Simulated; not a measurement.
# The cost of calculations on Ga27P27H

The system is a supercell of composition Ga27P27H. A run at the HSE06 level (55 atoms, 1×1×1 shifted k mesh) finished in 73 s, on one NVIDIA H100 GPU and 2 threads of an AMD EPYC 7R13 (Zen 3), building on an earlier run. Every run below took under five minutes.

Cell: 55 atoms, edges of 11.565 Å, angles of 60°, 19.88 Å³ per atom. Single points with forces, computed with an electronic-structure code. Settings: spin-polarised; total moment held. Hardware for each run: one NVIDIA H100 GPU and 2 threads of an AMD EPYC 7R13 (Zen 3).

| Method | Basis | k mesh | Gap (eV) | Largest force (eV/Å) | Net moment (μB) | Wall time | Notes |
| --- | --- | --- | --- | --- | --- | --- | --- |
| PBE | PAW (an earlier set), 420 eV | 2×2×2 shifted | 0.20 | 0.046 | 1.00 | 26 s | started from an earlier run; also populations, field gradients and analysis of states |
| r²SCAN | PAW (an earlier set), 500 eV | 2×2×2 shifted | 0.51 | 0.156 | 1.00 | 9.2 s |  |
| HSE06 | PAW (an earlier set), 420 eV | 1×1×1 shifted | – | 0.414 | – | 73 s | started from an earlier run; also populations, field gradients and analysis of states |

No ratio to PBE is drawn for r²SCAN or HSE06, since the runs differ in settings. At one k point in this cell, the results of HSE06 may be off.

Times are wall-clock times, each measured once on a host shared with other jobs, which makes it rough. Other jobs may have used the GPU too. The times of the program are those of a development build of December 2026. With spin, its times can include a search for a lower state. Gaps lie between the cell's highest filled and lowest empty level on the k mesh. Results belong to these settings; their convergence is not shown here.
